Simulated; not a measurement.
C10BrCo3O9: results and run times by method

C10BrCo3O9 has 23 atoms, and is taken here as neutral and with spin multiplicity 1. A run at the RPA@PBE/def2-SVP level (391 basis functions) needed 9.0 s, on one NVIDIA H100 GPU and 2 threads of an AMD EPYC 7R13 (Zen 3), building on an earlier run. Every run below took under a minute.

Neighbour distances: Co–Co 2.46 Å, C–Br 1.88 Å, Co–C 1.76 to 1.89 Å, C–O 1.16 Å. Single points, run with an electronic-structure code. Settings: no search from other starts. Each one ran with one NVIDIA H100 GPU and 2 threads of an AMD EPYC 7R13 (Zen 3).

Method     Basis                      Energy (hartree)  Correlation energy (hartree)  HOMO–LUMO gap (eV)  Wall time  Notes
PBE-D4     def2-SVP (391 functions)   −7777.14960       –                             1.88                3.2 s      started from an earlier run
r²SCAN-D4  def2-TZVP (772 functions)  −7780.79443       –                             2.04                5.5 s      density fitting; started from an earlier run
HF         6-31G (279 functions)      −7766.92318       –                             9.08                4.1 s
B3LYP-D4   6-31G (279 functions)      −7779.59905       –                             3.45                4.7 s
PBE0-D4    def2-SVP (391 functions)   −7776.94498       –                             3.95                4.8 s      started from an earlier run
B2PLYP     def2-TZVP (772 functions)  −7779.81413       –                             –                   9.0 s      43 frozen orbitals; density fitting; started from an earlier run
MP2        def2-SVP (391 functions)   −7771.94997       −5.23150                      –                   20 s       43 frozen orbitals; started from an earlier run
RPA@PBE    def2-SVP (391 functions)   −7773.35267       −7.14022                      –                   9.0 s      43 frozen orbitals; started from an earlier run

No ratio to PBE-D4/def2-SVP is drawn for the higher levels, because of different settings or a start from an earlier run.

The RPA@PBE/def2-SVP run was launched with:
    dft run in.yaml --threads 2 --pin off --events-out ev --progress --plain --max-ram 22528MiB --backend cuda --devices 0, --max-vram 18GiB

Each time is the wall time of a single run on a shared host, where other jobs can slow it. Other jobs may have used the GPU too. The program was a development build of December 2026, and later builds may differ in speed. The results hold for the settings shown, and need not be converged.
